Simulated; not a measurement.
# MoB31N32 at 2 levels of theory: results, times and hardware

The system is a supercell of composition MoB31N32 with a charge of +1 per cell. A run at the HSE06 level (64 atoms, 1×1×1 shifted k mesh) took 94 s, on 7 threads of an Arm Neoverse V2. Every run below took under five minutes.

Cell: 64 atoms, edges of 7.212 Å, angles of 90°, 5.86 Å³ per atom. Single points with forces, populations and analysis of states, run with an electronic-structure code. Settings: a 1×1×1 shifted k mesh; no spin polarisation; symmetry off. Each run used 7 threads of an Arm Neoverse V2.
- r²SCAN (plane waves to 500 eV with PAW): 17 s; no gap, largest force 0.141 eV/Å
- HSE06 (plane waves to 420 eV with PAW): 94 s; gap 1.80 eV, largest force 0.262 eV/Å

No cost ratio is given, since the runs differ in settings.

The HSE06 run was launched with `dft run in.yaml --threads 7 --pin off --max-ram 13300MiB --runs-dir r --events-out ev --progress --plain`.

Times are wall-clock times, each measured once on a shared host, where other jobs can slow it. The program was a development build of December 2026, and later builds may differ in speed. Gaps lie between the cell's highest filled and lowest empty level on the k mesh. The 1×1×1 mesh is coarse, and a denser one would cost more. The results hold for the settings shown, and need not be converged.
